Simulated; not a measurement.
# What PBE and CCSD(T) cost for C3H6OSSi

C3H6OSSi (SMILES C=C=C(S)O[SiH3]) has 12 atoms, and is taken here as neutral and with spin multiplicity 1. A run at the CCSD(T)/def2-TZVPP level (292 basis functions) needed 5.7 min, on 4 threads of an Arm Neoverse V1. Every run below took under ten minutes.

Neighbour distances include: C–S 1.77 Å, Si–O 1.67 Å, C–O 1.36 Å, C–C 1.30 to 1.31 Å. Single points, computed with an electronic-structure code. Each run used 4 threads of an Arm Neoverse V1.

| Method | Basis | Energy (hartree) | Correlation energy (hartree) | HOMO–LUMO gap (eV) | Dipole (D) | Wall time | Notes |
| --- | --- | --- | --- | --- | --- | --- | --- |
| PBE-D4 | def2-TZVPP (292 functions) | −880.34331 | – | 3.28 | 1.62 | 3.5 s | also forces |
| r²SCAN-D4 | def2-TZVPP (292 functions) | −880.73079 | – | 3.68 | 1.70 | 7.0 s | also forces |
| PBE0-D4 | def2-TZVPP (292 functions) | −880.41021 | – | 5.37 | – | 4.5 s |  |
| ωB97M-V | def2-TZVPP (292 functions) | −880.77010 | – | 9.51 | 1.78 | 16 s | also forces |
| ωB97X-V | def2-TZVPP (292 functions) | −880.72029 | – | 9.80 | – | 11 s |  |
| B2PLYP | def2-TZVPP (292 functions) | −880.48789 | – | – | – | 8.5 s | 14 frozen orbitals |
| MP2 | def2-QZVPP (548 functions) | −879.58411 | −1.07561 | – | – | 43 s | 14 frozen orbitals |
| CCSD(T) | def2-TZVPP (292 functions) | −879.58113 | −1.10176 | – | – | 5.7 min | 14 frozen orbitals |

On like hardware and at like settings, r²SCAN-D4/def2-TZVPP took about 2.0 times as long as PBE-D4/def2-TZVPP, and ωB97M-V/def2-TZVPP about 4.6 times. No ratio to PBE-D4/def2-TZVPP is drawn for the other higher levels, since the runs differ in settings.

The CCSD(T)/def2-TZVPP run was launched with `dft run in.yaml --threads 4 --pin off --events-out ev --progress --plain --max-ram 10444MiB`.

Times are wall-clock times, each measured once on a host shared with other jobs, which makes it rough. The program was a development build of December 2026, and later builds may differ in speed. Unless noted, its times include a search for a lower state from other starts. Results belong to these settings; their convergence is not shown here.
